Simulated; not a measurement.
# What HF and r²SCAN cost for C5H7BF2O

C5H7BF2O (SMILES CC(=CC=O)CB(F)F) has 16 atoms, and is taken here as neutral and with spin multiplicity 1. A run at the r²SCAN-D4/def2-SVP level (161 basis functions) took 2.2 s, on 4 threads of an Arm Neoverse V1.

Neighbour distances include: C–O 1.21 Å, B–F 1.31 to 1.32 Å, C–C 1.34 to 1.51 Å, B–C 1.59 Å. Single points, computed with an electronic-structure code. Each one ran with 4 threads of an Arm Neoverse V1.
- r²SCAN-D4 (def2-SVP, 161 functions; no search from other starts): 2.2 s; energy −493.98734 hartree
- HF (STO-3G, 52 functions): 0.24 s; energy −485.47211 hartree

No cost ratio is given, since the runs differ in settings.

The r²SCAN-D4/def2-SVP run was launched with `dft run input.yaml --threads 4 --pin off --max-ram 7830MiB --events-out events.jsonl --progress --plain --runs-dir runs`.

Each time is the wall time of a single run on a shared host, where other jobs can slow it. The times of the program are those of a development build of December 2026. Unless noted, its times include a search for a lower state from other starts. Results belong to these settings; their convergence is not shown here.
